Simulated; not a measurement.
# CH6B2S at 2 levels of theory: results, times and hardware

CH6B2S has 10 atoms, and is taken here with a charge of −1 and with spin multiplicity 2. A run at the ωB97/def2-SVPD level (135 basis functions) needed 4.9 s, on 2 threads of an Intel Xeon Platinum 8581C (Emerald Rapids). Every run below took under ten seconds.

Neighbour distances: B–S 1.79 to 1.81 Å, B–C 1.55 Å, C–H 1.09 to 1.10 Å, B–H 1.19 Å. Single points, computed with an electronic-structure code. Settings: unrestricted; no search from other starts. Each run used 2 threads of an Intel Xeon Platinum 8581C (Emerald Rapids).

| Method | Basis | Energy (hartree) | Wall time | Notes |
| --- | --- | --- | --- | --- |
| revPBE | cc-pVTZ (208 functions) | −489.58797 | 7.0 s |  |
| ωB97 | def2-SVPD (135 functions) | −489.42069 | 4.9 s | also forces |

No ratio is drawn from the two times, since the runs differ in settings.

The ωB97/def2-SVPD run was launched with `dft run in.yaml --threads 2 --pin off --events-out ev --progress --plain --max-ram 4352MiB`.

Times are wall-clock times, each measured once on a host shared with other jobs, which makes it rough. The times of the program are those of a development build of December 2026. Results belong to these settings; their convergence is not shown here.
